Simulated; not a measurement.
# How long does CCSD(T) take for CH3NOS?

CH3NOS (SMILES N=C(O)S) has 7 atoms, and is taken here as neutral and with spin multiplicity 1. A run at the CCSD(T)/def2-TZVPP level (177 basis functions) finished in 43 s, on 2 threads of an AMD EPYC 7R43 (Zen 3). Every run below took under a minute.

Neighbour distances include: C–S 1.77 Å, C–O 1.34 Å, C–N 1.26 Å, S–H 1.34 Å. Single points, computed with an electronic-structure code. Each one ran with 2 threads of an AMD EPYC 7R43 (Zen 3).

| Method | Basis | Energy (hartree) | Correlation energy (hartree) | HOMO–LUMO gap (eV) | Dipole (D) | Wall time | Notes |
| --- | --- | --- | --- | --- | --- | --- | --- |
| LDA | def2-TZVPP (177 functions) | −565.45638 | – | 5.19 | – | 1.5 s |  |
| revPBE-D4 | def2-TZVPP (177 functions) | −568.05633 | – | 5.25 | – | 2.1 s |  |
| B97M-V | def2-TZVPP (177 functions) | −568.02525 | – | 5.76 | – | 6.5 s |  |
| r²SCAN-D4 | def2-TZVPP (177 functions) | −568.04524 | – | 5.82 | 1.06 | 4.5 s | also forces |
| HSE06-D4 | def2-TZVPP (177 functions) | −567.81991 | – | 6.65 | – | 3.0 s |  |
| PBE0-D4 | def2-TZVPP (177 functions) | −567.83554 | – | 7.43 | – | 2.5 s |  |
| r²SCANh-D4 | def2-TZVPP (177 functions) | −568.03172 | – | 6.63 | – | 4.1 s |  |
| B2PLYP | def2-TZVPP (177 functions) | −567.90777 | – | – | – | 4.7 s | 8 frozen orbitals |
| MP2 | def2-QZVPP (331 functions) | −567.38675 | −0.83466 | – | – | 15 s | 8 frozen orbitals |
| RPA@PBE | def2-TZVPP (177 functions) | −567.70637 | −1.22384 | – | – | 4.8 s | 8 frozen orbitals |
| CCSD(T) | def2-TZVPP (177 functions) | −567.36720 | −0.83413 | – | – | 43 s | 8 frozen orbitals |

At the same numerical settings on the same kind of machine, B2PLYP/def2-TZVPP took about 3.2 times as long as LDA/def2-TZVPP, RPA@PBE/def2-TZVPP about 3.3 times and CCSD(T)/def2-TZVPP about 29 times. No ratio to LDA/def2-TZVPP is drawn for r²SCAN-D4/def2-TZVPP or MP2/def2-QZVPP, since the runs differ in settings.

The CCSD(T)/def2-TZVPP run was launched with `dft run in.yaml --threads 2 --pin off --events-out ev --progress --plain --max-ram 4352MiB`.

Each time is the wall time of a single run on a host shared with other jobs, which makes it rough. The times of the program are those of a development build of December 2026. Unless noted, its times include a search for a lower state from other starts. Results belong to these settings; their convergence is not shown here.
